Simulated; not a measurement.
C2H13PSi3: results and run times by method

C2H13PSi3 (SMILES C[SiH](C)P([SiH3])[SiH3]) has 19 atoms, and is taken here as neutral and with spin multiplicity 1. A run at the CCSD(T)/def2-SVP level (165 basis functions) needed 35 s, on 4 threads of an Arm Neoverse V1.

Neighbour distances: Si–P 2.27 to 2.29 Å, Si–C 1.89 Å, Si–H 1.49 to 1.50 Å, C–H 1.10 Å. Single points, run with an electronic-structure code. Hardware for each run: 4 threads of an Arm Neoverse V1.

Method   Basis                       Energy (hartree)  Correlation energy (hartree)  Wall time  Notes
MP2      def2-TZVPP (412 functions)  −1291.85740       −0.89991                      15 s       22 frozen orbitals
CCSD(T)  def2-SVP (165 functions)    −1291.29161       −0.84752                      35 s       22 frozen orbitals

No ratio is drawn from the two times, since the runs differ in settings.

Another geometry was used too. Neighbour distances: Si–P 2.22 to 2.25 Å, Si–C 1.90 Å, Si–H 1.46 to 1.48 Å, C–H 1.09 Å. Single point, run with an electronic-structure code. Settings: def2-SVP (165 functions); no search from other starts. r²SCAN-D4 took 3.6 s on 4 threads of an Arm Neoverse V1. Result: energy −1293.30884 hartree.

The CCSD(T)/def2-SVP run was launched with:
    dft run input.yaml --threads 4 --pin off --max-ram 7830MiB --events-out events.jsonl --progress --plain --runs-dir runs

Each time is the wall time of a single run on a host shared with other jobs, which makes it rough. The program was a development build of December 2026, and later builds may differ in speed. Unless noted, its times include a search for a lower state from other starts. Results belong to these settings; their convergence is not shown here.
